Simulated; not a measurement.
How long does r²SCAN take for W4Te8?

The system is a slab of composition W4Te8. A relaxation of the atoms and part of the cell at the r²SCAN-D3(BJ) level (12 atoms, 10×6×1 k mesh) took 11 min, on 8 threads of an AMD EPYC 9R45 (Zen 5).

Starting cell: 12 atoms, edges of 3.467, 6.259 and 42.141 Å, angles of 90°. Relaxations of the atoms and part of the cell, run with an electronic-structure code. Settings: a 10×6×1 k mesh; no spin polarisation. Hardware for each run: 8 threads of an AMD EPYC 9R45 (Zen 5).

Method         Basis                         Gap (eV)  Wall time
LDA            PAW (an earlier set), 420 eV  none      3.0 min
PBE            PAW (an earlier set), 420 eV  none      5.6 min
r²SCAN-D3(BJ)  PAW (an earlier set), 500 eV  none      11 min

No ratio to PBE is drawn for r²SCAN-D3(BJ), since the runs differ in settings.

The r²SCAN-D3(BJ) run was launched with:
    dft run input.yaml --threads 8 --pin off --max-ram 30720MiB --backend cpu --events-out ev --progress --plain --runs-dir out

Each time is the wall time of a single run on a shared host, where other jobs can slow it. The times of the program are those of a development build of December 2026. The results hold for the settings shown, and need not be converged.
